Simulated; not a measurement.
Timings for CH3BiClF: PBE, CCSD(T) and more

CH3BiClF has 7 atoms, and is taken here with a charge of +1 and with spin multiplicity 2. A run at the CCSD(T)/def2-SVP level (87 basis functions) needed 2.8 min, on 1 thread of an Arm Neoverse V1.

Neighbour distances: Bi–Cl 2.44 Å, Bi–F 2.01 Å, C–Bi 2.23 Å, C–H 1.09 Å. Single points, run with an electronic-structure code. Settings: def2-SVP (87 functions); unrestricted; core potential. Each one ran with 1 thread of an Arm Neoverse V1.

Method   Energy (hartree)  Correlation energy (hartree)  Wall time  Notes
PBE      −813.72925        –                             14 s
revPBE   −813.98945        –                             14 s
r²SCAN   −814.03900        –                             35 s
HF       −811.55080        –                             7.8 s
HSE06    −813.71725        –                             21 s
PBE0     −813.73178        –                             21 s
ωB97M-V  −813.87385        –                             3.8 min
B2PLYP   −813.43113        –                             28 s       11 frozen orbitals
MP2      −812.11183        −0.56103                      10 s       11 frozen orbitals
RPA@PBE  −812.41702        −0.93574                      25 s       11 frozen orbitals
CCSD(T)  −812.16838        −0.61758                      2.8 min    11 frozen orbitals

No ratio to PBE is drawn for the higher levels, because of different settings or searches for a lower state. MP2 gives 91 % of the correlation energy of CCSD(T).

The CCSD(T) run was launched with:
    dft run input.yaml --threads 1 --pin off --max-ram 2610MiB --events-out events.jsonl --progress --plain --runs-dir runs

Each time is the wall time of a single run on a host shared with other jobs, which makes it rough. The times of the program are those of a development build of December 2026. Unless noted, its times include a search for a lower state from other starts. Results belong to these settings; their convergence is not shown here.
